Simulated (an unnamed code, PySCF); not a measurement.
# C3H9BOSi: results and run times by method

C3H9BOSi (SMILES BO[SiH2]C(=C)C) has 15 atoms, and is taken here as neutral and with spin multiplicity 1. A run at the CCSD(T)/def2-SVP level (133 basis functions) finished in 14 s in the unnamed code, on 4 threads of an Arm Neoverse V2.

Neighbour distances include: Si–O 1.62 Å, Si–C 1.89 Å, B–O 1.31 Å, C–C 1.33 to 1.50 Å. TDDFT calculations with polarisability, run with PySCF 2.14.0 (with in-house routines). Settings: def2-SVPD (199 functions); density fitting. Each one ran with 1 thread of an Arm Neoverse V2.

| Method | Lowest singlet excitation (eV) | HOMO–LUMO gap (eV) | Notes |
| --- | --- | --- | --- |
| revPBE | 5.16 | 5.13 | 6 singlets and 5 triplets; Tamm–Dancoff |
| PBE0 | 5.64 | 7.21 | 6 singlets and 2 triplets |

Another geometry was used too. Neighbour distances include: Si–O 1.69 Å, Si–C 1.87 Å, B–O 1.35 Å, C–C 1.35 to 1.51 Å. Single points, computed with the unnamed code. Each run used 4 threads of an Arm Neoverse V2.

| Method | Basis | Energy (hartree) | Correlation energy (hartree) | Wall time | Notes |
| --- | --- | --- | --- | --- | --- |
| MP2 | def2-TZVPP (323 functions) | −508.44345 | −0.95662 | 6.6 s | 10 frozen orbitals |
| CCSD(T) | def2-SVP (133 functions) | −507.99988 | −0.86924 | 14 s | 10 frozen orbitals |

No cost ratio is given, since the runs differ in settings.

Another geometry was used too. Neighbour distances include: Si–O 1.61 Å, Si–C 1.89 Å, B–O 1.31 Å, C–C 1.33 to 1.50 Å. Single point, run with the unnamed code. Settings: def2-SVP (133 functions); no search from other starts. r²SCAN-D4 took 1.4 s on 4 threads of an Arm Neoverse V2. Result: energy −508.92313 hartree.

The CCSD(T)/def2-SVP run was launched with `dft run input.yaml --threads 4 --pin off --max-ram 7830MiB --events-out events.jsonl --progress --plain --runs-dir runs`.

Each time is the wall time of a single run on a host shared with other jobs, which makes it rough. The unnamed code was a development build of December 2026, and later builds may differ in speed. Unless noted, its times include a search for a lower state from other starts. Results belong to these settings; their convergence is not shown here.
